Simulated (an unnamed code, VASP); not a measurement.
How long does r²SCAN take for Cu7?

The system is a slab of composition Cu7. A run at the r²SCAN level (7 atoms, 24×24×1 k mesh) took 46 min in VASP, with 1 MPI rank on an Intel Xeon.

Cell: 7 atoms, edges of 2.556, 2.556 and 26.523 Å, angles of 90°, 90° and 120°. Single points with forces and stress, run with VASP 6.6.1. Settings: plane waves to 520 eV with PAW (Cu); a 24×24×1 k mesh; no spin polarisation.

Method      Gap (eV)  Largest force (eV/Å)  Wall time  Hardware
LDA         none      0.331                 25 min     1 MPI rank, virtual AMD Turin
PBE-D3(BJ)  none      0.030                 24 min     1 MPI rank, virtual AMD Turin
r²SCAN      none      0.102                 46 min     1 MPI rank, Intel Xeon

No ratio to PBE-D3(BJ) is drawn for r²SCAN, since the runs differ in hardware and settings. The time of r²SCAN includes a first step with PBE, which took 7.5 min. A busy host probably lengthened the runs of LDA and PBE-D3(BJ).

Another structure of this composition, at the start: 7 atoms, edges of 2.529, 2.529 and 27.391 Å, angles of 90°, 90° and 120°. Relaxation of the atoms, computed with the unnamed code. Further output: fields on a grid. Settings: plane waves to 500 eV with PAW; a 15×15×1 k mesh; no spin polarisation. r²SCAN result: no gap.

Each step of the r²SCAN (VASP) run was launched with:
    mpirun -np 1 vasp_std > vasp.out

Each time is the wall time of a single run on a host shared with other jobs, which makes it rough. The results hold for the settings shown, and need not be converged.
